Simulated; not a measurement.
What PBE and CCSD(T) cost for ReO2

ReO2 has 3 atoms, and is taken here with a charge of −1 and with spin multiplicity 1. A run at the CCSD(T)/def2-TZVPPD level (139 basis functions) finished in 17 s, on 4 threads of an Arm Neoverse V2, building on an earlier run.

Neighbour distances: Re–O 1.93 Å, O–O 1.42 Å. Single points, run with an electronic-structure code. Settings: no search from other starts; core potential; started from an earlier run. Hardware for each run: 4 threads of an Arm Neoverse V2.

Method     Basis                        Energy (hartree)  Correlation energy (hartree)  HOMO–LUMO gap (eV)  Wall time  Notes
PBE-D4     def2-TZVPD (123 functions)   −228.54771        –                             0.05                0.75 s     also forces
B97M-V     def2-TZVPD (123 functions)   −228.58297        –                             0.89                2.4 s
r²SCAN-D4  def2-TZVPD (123 functions)   −228.59902        –                             0.46                1.4 s
PBE0-D4    def2-TZVPD (123 functions)   −228.45833        –                             2.55                0.85 s
ωB97X-V    def2-TZVPD (123 functions)   −228.52912        –                             6.63                7.0 s
CCSD(T)    def2-TZVPPD (139 functions)  −228.10923        −1.00535                      –                   17 s       2 frozen orbitals

No ratio to PBE-D4/def2-TZVPD is drawn for the higher levels, since the runs differ in settings. The highest filled level lies above zero in at least one run, where the extra charge is then held only by the finite basis. The T1 diagnostic reaches 0.048, so coupled cluster is less dependable here than usual.

The CCSD(T)/def2-TZVPPD run was launched with:
    dft run in.yaml --threads 4 --pin off --events-out ev --progress --plain --max-ram 3916MiB

Times are wall-clock times, each measured once on a host shared with other jobs, which makes it rough. The program was a development build of December 2026, and later builds may differ in speed. The results hold for the settings shown, and need not be converged.
